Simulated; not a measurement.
# What PBE and B3LYP cost for Be2O2

Be2O2 has 4 atoms, and is taken here as neutral and with spin multiplicity 1. A run at the B3LYP-D4/def2-TZVP level (100 basis functions) took 1.1 s, on 4 threads of an Arm Neoverse V1, building on an earlier run.

Neighbour distances: Be–O 1.35 to 1.48 Å. Single points, computed with an electronic-structure code. Settings: def2-TZVP (100 functions); no search from other starts; started from an earlier run. Each run used 4 threads of an Arm Neoverse V1.
- LDA: 0.55 s; energy −178.54449 hartree
- PBE-D4 (also forces): 1.4 s; energy −179.80571 hartree, dipole 8.23 D
- r²SCAN-D4: 2.2 s; energy −179.91860 hartree
- B3LYP-D4: 1.1 s; energy −180.02844 hartree, HOMO–LUMO gap 0.62 eV
- PBE0-D4: 1.2 s; energy −179.78166 hartree, HOMO–LUMO gap 0.78 eV

No ratio to PBE-D4 is drawn for r²SCAN-D4, B3LYP-D4 or PBE0-D4, since the runs differ in settings.

The B3LYP-D4 run was launched with `dft run in.yaml --threads 4 --pin off --events-out ev --progress --plain --max-ram 3916MiB`.

Times are wall-clock times, each measured once on a host shared with other jobs, which makes it rough. The times of the program are those of a development build of December 2026. The results hold for the settings shown, and need not be converged.
